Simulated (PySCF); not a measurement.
# C7H15P: results and run times by method

C7H15P (SMILES CCC1CCP(C)C1) has 23 atoms, and is taken here as neutral and with spin multiplicity 1. An NMR calculation at the PBE0/pcSseg-1 level (218 basis functions) finished in 38 s in PySCF, on 1 thread of an Arm Neoverse V1.

Neighbour distances: C–P 1.85 to 1.88 Å, C–C 1.52 to 1.54 Å, C–H 1.10 to 1.11 Å. NMR calculations, computed with PySCF 2.14.0 (with in-house routines). Settings: pcSseg-1 (218 functions); density fitting. Each run used 1 thread of an Arm Neoverse V1.

| Method | Mean C shielding (ppm) | Mean H shielding (ppm) | HOMO–LUMO gap (eV) | Wall time | Notes |
| --- | --- | --- | --- | --- | --- |
| KT2 | 151.2 | 29.92 | 5.51 | 61 s |  |
| PBE0 | 154.4 | 30.01 | 7.79 | 38 s | continuum solvent, methanol |

No cost ratio is given, since the runs differ in settings.

Times are wall-clock times, each measured once on a host shared with other jobs, which makes it rough. The results hold for the settings shown, and need not be converged.
